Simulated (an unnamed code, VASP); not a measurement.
# Si31C35: results and run times by method

The system is a supercell of composition Si31C35. A relaxation of the atoms at the r²SCAN level (66 atoms, 2×2×2 k mesh) needed 1.8 min in the unnamed code, on 8 threads of an Arm Neoverse V2.

Starting cell: 66 atoms, edges of 8.713 Å, angles of 90°, 10.02 Å³ per atom. Relaxation of the atoms, computed with the unnamed code. Settings: plane waves to 500 eV with PAW; a 2×2×2 k mesh; no spin polarisation. r²SCAN took 1.8 min on 8 threads of an Arm Neoverse V2. Result: gap 1.36 eV.

Another structure of this composition: 66 atoms, edges of 8.759 Å, angles of 90°, 10.18 Å³ per atom. Single point with forces and stress, computed with VASP 6.6.1. Settings: plane waves to 520 eV with PAW (C, Si); a 2×2×2 k mesh; no spin polarisation. PBE result: gap 1.08 eV, pressure 3.7 GPa, largest force 0.086 eV/Å.

The r²SCAN run was launched with `dft run input.yaml --threads 8 --pin off --max-ram 20480MiB --backend cpu --events-out ev --progress --plain --runs-dir out`.

Each time is the wall time of a single run on a shared host, where other jobs can slow it. The times of the unnamed code are those of a development build of December 2026. Gaps lie between the cell's highest filled and lowest empty level on the k mesh. Results belong to these settings; their convergence is not shown here.
